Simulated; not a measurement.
# What PBE and HSE06 cost for ScHO2

The system is a crystal of composition ScHO2. A run at the HSE06 level (8 atoms, 6×6×2 k mesh) finished in 3.9 min, on 4 threads of an Intel Xeon at 2.5 GHz (Skylake/Cascade Lake). Every run below took under five minutes.

Cell: 8 atoms, space group P6_3/mmc, edges of 3.201, 3.201 and 8.958 Å, angles of 90°, 90° and 120°, 9.94 Å³ per atom. Single points with forces, stress and bands on a path, run with an electronic-structure code. Settings: no spin polarisation. Hardware for each run: 4 threads of an Intel Xeon at 2.5 GHz (Skylake/Cascade Lake).
- PBE (plane waves to 420 eV with PAW; 12×12×4 mesh): 11 s; gap 3.75 eV, pressure 4.3 GPa, largest force 0.015 eV/Å
- r²SCAN (plane waves to 500 eV with PAW; 12×12×4 mesh; also fields on a grid): 17 s; gap 4.23 eV, pressure 1.0 GPa, largest force 0.014 eV/Å
- HSE06 (plane waves to 420 eV with PAW; 6×6×2 mesh): 3.9 min; gap 5.51 eV, pressure 0.3 GPa, largest force 0.002 eV/Å
- PBE0 (plane waves to 420 eV with PAW; 6×6×2 mesh): 3.3 min; gap 6.27 eV, pressure 0.3 GPa, largest force 0.003 eV/Å

No ratio to PBE is drawn for r²SCAN, HSE06 or PBE0, since the runs differ in settings.

Starting cell: 8 atoms, space group P6_3/mmc, edges of 3.208, 3.208 and 8.994 Å, angles of 90°, 90° and 120°, 10.02 Å³ per atom. Relaxation of cell and atoms, computed with an electronic-structure code. Further output: fields on a grid. Settings: plane waves to 500 eV with PAW; a 12×12×4 k mesh; no spin polarisation. r²SCAN+rVV10 took 47 s on 4 threads of an Arm Neoverse N1. Result: relaxed volume 9.94 Å³/atom, gap 4.21 eV.

The HSE06 run was launched with `dft run input.yaml --threads 4 --pin off --max-ram 5529MiB --backend cpu --events-out ev --progress --plain --runs-dir out`.

Times are wall-clock times, each measured once on a shared host, where other jobs can slow it. The program was a development build of December 2026, and later builds may differ in speed. Gaps are read on the k mesh, which can miss the band edges. The results hold for the settings shown, and need not be converged.
